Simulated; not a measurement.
# Hf3Si at 8 levels of theory: results, times and hardware

Hf3Si has 4 atoms, and is taken here as neutral and with spin multiplicity 5, which need not be its ground state. A run at the RPA@PBE/def2-TZVP level (157 basis functions) took 11 s, on 4 threads of an Arm Neoverse V2, building on an earlier run. Every run below took under five minutes.

Neighbour distances: Hf–Hf 2.69 to 2.85 Å, Hf–Si 2.62 to 2.71 Å. Single points, run with an electronic-structure code. Settings: def2-TZVP (157 functions); unrestricted; no search from other starts; core potential; started from an earlier run. Each run used 4 threads of an Arm Neoverse V2.

| Method | Energy (hartree) | Correlation energy (hartree) | Wall time | Notes |
| --- | --- | --- | --- | --- |
| PBE-D4 | −433.29846 | – | 9.0 s |  |
| B97M-V | −433.28342 | – | 24 s |  |
| r²SCAN-D4 | −433.38310 | – | 40 s |  |
| HF | −431.07843 | – | 12 s |  |
| B3LYP-D4 | −433.39624 | – | 12 s |  |
| PBE0-D4 | −433.18621 | – | 12 s |  |
| ωB97M-V | −433.02885 | – | 1.7 min |  |
| RPA@PBE | −432.45794 | −1.47333 | 11 s | 5 frozen orbitals |

No ratio to PBE-D4 is drawn for the higher levels, because of a start from an earlier run. ⟨S²⟩ of the unrestricted determinant reaches 7.06, against 6.00 for a pure spin state.

The RPA@PBE run was launched with `dft run in.yaml --threads 4 --pin off --events-out ev --progress --plain --max-ram 3916MiB`.

Each time is the wall time of a single run on a shared host, where other jobs can slow it. The times of the program are those of a development build of December 2026. The results hold for the settings shown, and need not be converged.
